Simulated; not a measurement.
# MgW4O12 at 2 levels of theory: results, times and hardware

The system is a periodic cell of composition MgW4O12. A run at the r²SCAN level (17 atoms, 9×5×5 k mesh) took 1.9 min, on 2 threads of an AMD EPYC 9R45 (Zen 5). Every run below took under five minutes.

Cell: 17 atoms, space group P1, edges of 3.906, 7.632 and 7.736 Å, angles of 90.1°, 90.2° and 91.4°, 13.56 Å³ per atom. Single points with forces, stress, populations and field gradients, run with an electronic-structure code. Settings: a 9×5×5 k mesh; no spin polarisation. Each one ran with 2 threads of an AMD EPYC 9R45 (Zen 5).

| Method | Basis | Gap (eV) | Pressure (GPa) | Largest force (eV/Å) | Wall time |
| --- | --- | --- | --- | --- | --- |
| PBE | PAW, 420 eV | none | −8.8 | 2.149 | 60 s |
| r²SCAN | PAW, 500 eV | none | −14.2 | 1.970 | 1.9 min |

No cost ratio is given, since the runs differ in settings. The forces show that the atoms are well away from equilibrium.

The r²SCAN run was launched with `dft run input.yaml --threads 2 --pin off --max-ram 5120MiB --backend cpu --events-out ev --progress --plain --runs-dir out`.

Each time is the wall time of a single run on a host shared with other jobs, which makes it rough. The program was a development build of December 2026, and later builds may differ in speed. The results hold for the settings shown, and need not be converged.
